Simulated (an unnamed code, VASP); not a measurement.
# How long does r²SCAN take for NaCaBe2B2O6F?

The system is a periodic cell of composition NaCaBe2B2O6F. A run at the r²SCAN level (26 atoms, 5×5×2 k mesh) took 53 min in VASP, with 1 MPI rank on an Intel Xeon Platinum 8375C (Ice Lake).

Starting cell: 26 atoms, space group Cc, edges of 4.623, 4.623 and 14.182 Å, angles of 90°, 90° and 120°, 10.10 Å³ per atom. Relaxation of the atoms, computed with the unnamed code. Further output: populations, fields on a grid and field gradients. Settings: plane waves to 420 eV with PAW; a 5×5×2 k mesh; no spin polarisation. PBE result: gap 5.32 eV.

Cell: 26 atoms, space group Cc, edges of 4.623, 4.623 and 14.182 Å, angles of 90°, 90° and 120°, 10.10 Å³ per atom. Single point with forces, stress and field gradients, run with VASP 6.6.1. Settings: plane waves to 520 eV with PAW (B, Be, Ca_sv, F, Na_pv, O); a 5×5×2 k mesh; no spin polarisation. r²SCAN took 53 min with 1 MPI rank on an Intel Xeon Platinum 8375C (Ice Lake). Result: gap 5.88 eV, pressure −0.4 GPa, largest force 0.206 eV/Å.

The time of r²SCAN includes a first step with PBE, which took 16 min.

Each step of the r²SCAN run was launched with `mpirun -np 1 vasp_std > vasp.out`.

Times are wall-clock times, each measured once on a shared host, where other jobs can slow it. Gaps are read on the k mesh, which can miss the band edges. Results belong to these settings; their convergence is not shown here.
